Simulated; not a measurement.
# How long does PBE0 take for Cu5Al?

Cu5Al has 6 atoms, and is taken here as neutral and with spin multiplicity 1. A run at the PBE0-D4/def2-TZVPD level (283 basis functions) finished in 20 s, on 4 threads of an Arm Neoverse V2. Every run below took under a minute.

Neighbour distances: Cu–Cu 2.38 to 2.46 Å, Cu–Al 2.49 Å. Single points, computed with an electronic-structure code. Settings: def2-TZVPD (283 functions); no search from other starts. Hardware for each run: 4 threads of an Arm Neoverse V2.

| Method | Energy (hartree) | HOMO–LUMO gap (eV) | Wall time | Notes |
| --- | --- | --- | --- | --- |
| LDA | −8430.44874 | 1.39 | 4.5 s | started from an earlier run |
| PBE-D4 | −8443.91429 | 1.37 | 8.0 s | started from an earlier run |
| PBE0-D4 | −8443.86761 | 2.74 | 20 s |  |

No ratio to PBE-D4 is drawn for PBE0-D4, since the runs differ in settings.

The PBE0-D4 run was launched with `dft run in.yaml --threads 4 --pin off --events-out ev --progress --plain --max-ram 4787MiB`.

Times are wall-clock times, each measured once on a host shared with other jobs, which makes it rough. The times of the program are those of a development build of December 2026. The results hold for the settings shown, and need not be converged.
